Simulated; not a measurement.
# The cost of calculations on CH6GeOSSi

CH6GeOSSi (SMILES O=[CH][GeH2][SiH2]S) has 11 atoms, and is taken here as neutral and with spin multiplicity 1. A run at the CCSD(T)/def2-SVP level (126 basis functions) took 14 s, on 2 threads of an Intel Xeon 6975P-C (Granite Rapids). Every run below took under a minute.

Neighbour distances include: Ge–Si 2.40 Å, Ge–C 2.03 Å, Si–S 2.16 Å, C–O 1.21 Å. Single points, run with an electronic-structure code. Each one ran with 2 threads of an Intel Xeon 6975P-C (Granite Rapids).

| Method | Basis | Energy (hartree) | Correlation energy (hartree) | Wall time | Notes |
| --- | --- | --- | --- | --- | --- |
| MP2 | def2-TZVPP (278 functions) | −2879.07642 | −0.94677 | 9.6 s | 21 frozen orbitals |
| CCSD(T) | def2-SVP (126 functions) | −2878.33452 | −0.84838 | 14 s | 21 frozen orbitals |

No cost ratio is given, since the runs differ in settings.

Another geometry was used too. Neighbour distances include: Ge–Si 2.36 Å, Ge–C 2.00 Å, Si–S 2.14 Å, C–O 1.20 Å. Single point, run with an electronic-structure code. Settings: def2-SVP (126 functions); no search from other starts. r²SCAN-D4 took 2.3 s on 2 threads of an Intel Xeon 6975P-C (Granite Rapids). Result: energy −2880.94301 hartree, HOMO–LUMO gap 3.50 eV.

The CCSD(T)/def2-SVP run was launched with `dft run input.yaml --threads 2 --pin off --max-ram 5220MiB --events-out events.jsonl --progress --plain --runs-dir runs`.

Times are wall-clock times, each measured once on a host shared with other jobs, which makes it rough. The program was a development build of December 2026, and later builds may differ in speed. Unless noted, its times include a search for a lower state from other starts. The results hold for the settings shown, and need not be converged.
